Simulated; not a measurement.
# The cost of calculations on CH5AlOSi

CH5AlOSi (SMILES C1[O][AlH][SiH2]1) has 9 atoms, and is taken here as neutral and with spin multiplicity 1. A run at the CCSD(T)/def2-TZVPP level (216 basis functions) finished in 26 s, on 2 threads of an Intel Xeon 6975P-C (Granite Rapids). Every run below took under a minute.

Neighbour distances include: Al–Si 2.41 Å, Al–O 1.72 Å, Si–C 1.93 Å, C–O 1.44 Å. Single points, run with an electronic-structure code. Each run used 2 threads of an Intel Xeon 6975P-C (Granite Rapids).

| Method | Basis | Energy (hartree) | Correlation energy (hartree) | HOMO–LUMO gap (eV) | Dipole (D) | Wall time | Notes |
| --- | --- | --- | --- | --- | --- | --- | --- |
| LDA | def2-TZVPP (216 functions) | −645.19090 | – | 3.74 | – | 1.1 s |  |
| revPBE-D4 | def2-TZVPP (216 functions) | −648.19629 | – | 3.88 | – | 1.4 s |  |
| B97M-V | def2-TZVPP (216 functions) | −648.17412 | – | 4.16 | – | 5.0 s |  |
| r²SCAN-D4 | def2-TZVPP (216 functions) | −648.21132 | – | 4.27 | 0.94 | 2.7 s | also forces |
| BHLYP-D4 | def2-TZVPP (216 functions) | −648.27211 | – | 7.36 | – | 2.1 s |  |
| HSE06-D4 | def2-TZVPP (216 functions) | −647.94560 | – | 4.86 | – | 2.3 s |  |
| PBE0-D4 | def2-TZVPP (216 functions) | −647.96456 | – | 5.62 | – | 2.0 s |  |
| B2PLYP | def2-TZVPP (216 functions) | −648.00057 | – | – | – | 3.9 s | 12 frozen orbitals |
| MP2 | def2-QZVPP (404 functions) | −647.22529 | −0.64751 | – | – | 14 s | 12 frozen orbitals |
| RPA@PBE | def2-TZVPP (216 functions) | −647.53431 | −1.03430 | – | – | 4.0 s | 12 frozen orbitals |
| CCSD(T) | def2-TZVPP (216 functions) | −647.22395 | −0.66756 | – | – | 26 s | 12 frozen orbitals |

With matching settings and hardware, B2PLYP/def2-TZVPP took about 3.7 times as long as LDA/def2-TZVPP, RPA@PBE/def2-TZVPP about 3.8 times and CCSD(T)/def2-TZVPP about 24 times. No ratio to LDA/def2-TZVPP is drawn for r²SCAN-D4/def2-TZVPP or MP2/def2-QZVPP, since the runs differ in settings.

The CCSD(T)/def2-TZVPP run was launched with `dft run in.yaml --threads 2 --pin off --events-out ev --progress --plain --max-ram 4352MiB`.

Times are wall-clock times, each measured once on a host shared with other jobs, which makes it rough. The program was a development build of December 2026, and later builds may differ in speed. Unless noted, its times include a search for a lower state from other starts. The results hold for the settings shown, and need not be converged.
